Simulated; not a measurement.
# C6H14Be at 8 levels of theory: results, times and hardware

C6H14Be has 21 atoms, and is taken here as neutral and with spin multiplicity 1. A run at the CCSD(T)/def2-SVP level (163 basis functions) needed 14 s, on 4 threads of an Intel Xeon 6975P-C (Granite Rapids), building on an earlier run.

Neighbour distances: C–C 1.54 to 1.55 Å, Be–C 1.68 to 1.69 Å, C–H 1.11 to 1.12 Å. Single points, computed with an electronic-structure code. Settings: no search from other starts; started from an earlier run. Each run used 4 threads of an Intel Xeon 6975P-C (Granite Rapids).

| Method | Basis | Energy (hartree) | Correlation energy (hartree) | HOMO–LUMO gap (eV) | Dipole (D) | Wall time | Notes |
| --- | --- | --- | --- | --- | --- | --- | --- |
| PBE-D4 | def2-TZVP (289 functions) | −251.53852 | – | 5.68 | 0.12 | 2.2 s | also forces |
| r²SCAN-D4 | def2-TZVP (289 functions) | −251.74420 | – | 6.34 | – | 2.9 s |  |
| HF | def2-TZVP (289 functions) | −250.08064 | – | 12.39 | – | 1.6 s |  |
| CAM-B3LYP-D4 | def2-TZVP (289 functions) | −251.75927 | – | 9.66 | – | 3.1 s |  |
| PBE0-D4 | def2-TZVP (289 functions) | −251.59143 | – | 7.68 | – | 3.0 s |  |
| r²SCAN0-D4 | def2-TZVP (289 functions) | −251.72813 | – | 8.19 | – | 3.6 s |  |
| MP2 | def2-TZVP (289 functions) | −251.18528 | −1.10464 | – | – | 3.1 s | 6 frozen orbitals |
| CCSD(T) | def2-SVP (163 functions) | −250.84525 | −1.02935 | – | – | 14 s | 6 frozen orbitals |

No ratio to PBE-D4/def2-TZVP is drawn for the higher levels, since the runs differ in settings.

The CCSD(T)/def2-SVP run was launched with `dft run in.yaml --threads 4 --pin off --events-out ev --progress --plain --max-ram 4787MiB`.

Times are wall-clock times, each measured once on a host shared with other jobs, which makes it rough. The program was a development build of December 2026, and later builds may differ in speed. The results hold for the settings shown, and need not be converged.
